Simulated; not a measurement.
The cost of calculations on CH3BrO2

CH3BrO2 (SMILES OC(O)Br) has 7 atoms, and is taken here as neutral and with spin multiplicity 1. A run at the CCSD(T)/def2-TZVPP level (183 basis functions) took 2.1 min, on 2 threads of an Arm Neoverse V1. Every run below took under five minutes.

Neighbour distances: C–Br 1.97 Å, C–O 1.36 to 1.38 Å, O–H 0.97 Å, C–H 1.09 Å. Single points, run with an electronic-structure code. Each run used 2 threads of an Arm Neoverse V1.

Method     Basis                       Energy (hartree)  Correlation energy (hartree)  HOMO–LUMO gap (eV)  Dipole (D)  Wall time  Notes
LDA        def2-TZVPP (183 functions)  −2759.60906       –                             5.48                –           1.4 s
revPBE-D4  def2-TZVPP (183 functions)  −2764.33149       –                             5.58                –           2.3 s
B97M-V     def2-TZVPP (183 functions)  −2764.08429       –                             6.34                –           12 s
r²SCAN-D4  def2-TZVPP (183 functions)  −2764.48679       –                             6.14                2.53        6.0 s      also forces
HSE06-D4   def2-TZVPP (183 functions)  −2764.09336       –                             7.19                –           3.9 s
LC-ωPBE    def2-TZVPP (183 functions)  −2764.13016       –                             13.15               –           3.2 s
PBE0-D4    def2-TZVPP (183 functions)  −2764.09778       –                             7.98                –           3.6 s
B2PLYP     def2-TZVPP (183 functions)  −2764.08095       –                             –                   –           6.5 s      12 frozen orbitals
MP2        def2-QZVPP (350 functions)  −2763.18574       −1.29504                      –                   –           24 s       12 frozen orbitals
RPA@PBE    def2-TZVPP (183 functions)  −2763.18662       −1.40553                      –                   –           6.0 s      12 frozen orbitals
CCSD(T)    def2-TZVPP (183 functions)  −2762.80757       −0.97506                      –                   –           2.1 min    12 frozen orbitals

On like hardware and at like settings, B2PLYP/def2-TZVPP took about 4.8 times as long as LDA/def2-TZVPP, RPA@PBE/def2-TZVPP about 4.5 times and CCSD(T)/def2-TZVPP about 95 times. No ratio to LDA/def2-TZVPP is drawn for r²SCAN-D4/def2-TZVPP or MP2/def2-QZVPP, since the runs differ in settings.

The CCSD(T)/def2-TZVPP run was launched with:
    dft run in.yaml --threads 2 --pin off --events-out ev --progress --plain --max-ram 4352MiB

Each time is the wall time of a single run on a host shared with other jobs, which makes it rough. The program was a development build of December 2026, and later builds may differ in speed. Unless noted, its times include a search for a lower state from other starts. The results hold for the settings shown, and need not be converged.
